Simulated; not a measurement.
# C4Be: results and run times by method

C4Be has 5 atoms, and is taken here as neutral and with spin multiplicity 5, which need not be its ground state. A run at the CCSD(T)/def2-TZVPP level (143 basis functions) finished in 37 s, on 4 threads of an Arm Neoverse V1, building on an earlier run. Every run below took under a minute.

Neighbour distances: C–C 1.31 to 1.53 Å, Be–C 1.67 to 1.94 Å. Single points, computed with an electronic-structure code. Settings: unrestricted; no search from other starts. Each one ran with 4 threads of an Arm Neoverse V1.

| Method | Basis | Energy (hartree) | Correlation energy (hartree) | Wall time | Notes |
| --- | --- | --- | --- | --- | --- |
| PBE-D4 | def2-TZVP (143 functions) | −166.62243 | – | 1.6 s | started from an earlier run |
| B97M-V | def2-TZVP (143 functions) | −166.87588 | – | 6.0 s | started from an earlier run |
| r²SCAN-D4 | def2-TZVP (143 functions) | −166.75460 | – | 3.2 s | started from an earlier run |
| HF | STO-3G (25 functions) | −163.71687 | – | 0.10 s |  |
| BHLYP-D4 | def2-TZVP (143 functions) | −166.74800 | – | 1.8 s | started from an earlier run |
| CAM-B3LYP-D4 | def2-TZVP (143 functions) | −166.73272 | – | 2.0 s | started from an earlier run |
| PBE0-D4 | def2-TZVP (143 functions) | −166.62989 | – | 1.7 s | started from an earlier run |
| B2PLYP | def2-TZVP (143 functions) | −166.69095 | – | 2.4 s | 4 frozen orbitals; started from an earlier run |
| MP2 | def2-TZVP (143 functions) | −166.37342 | −0.52092 | 1.1 s | 4 frozen orbitals; started from an earlier run |
| RPA@PBE | def2-TZVP (143 functions) | −166.74983 | −0.96879 | 2.1 s | 4 frozen orbitals; started from an earlier run |
| CCSD(T) | def2-TZVPP (143 functions) | −166.46252 | −0.61002 | 37 s | 4 frozen orbitals; started from an earlier run |

No ratio to PBE-D4/def2-TZVP is drawn for the higher levels, because of different settings or a start from an earlier run. ⟨S²⟩ of the unrestricted determinant reaches 6.67, against 6.00 for a pure spin state. The T1 diagnostic reaches 0.049, so coupled cluster is less dependable here than usual.

The CCSD(T)/def2-TZVPP run was launched with `dft run in.yaml --threads 4 --pin off --events-out ev --progress --plain --max-ram 3916MiB`.

Times are wall-clock times, each measured once on a host shared with other jobs, which makes it rough. The times of the program are those of a development build of December 2026. Results belong to these settings; their convergence is not shown here.
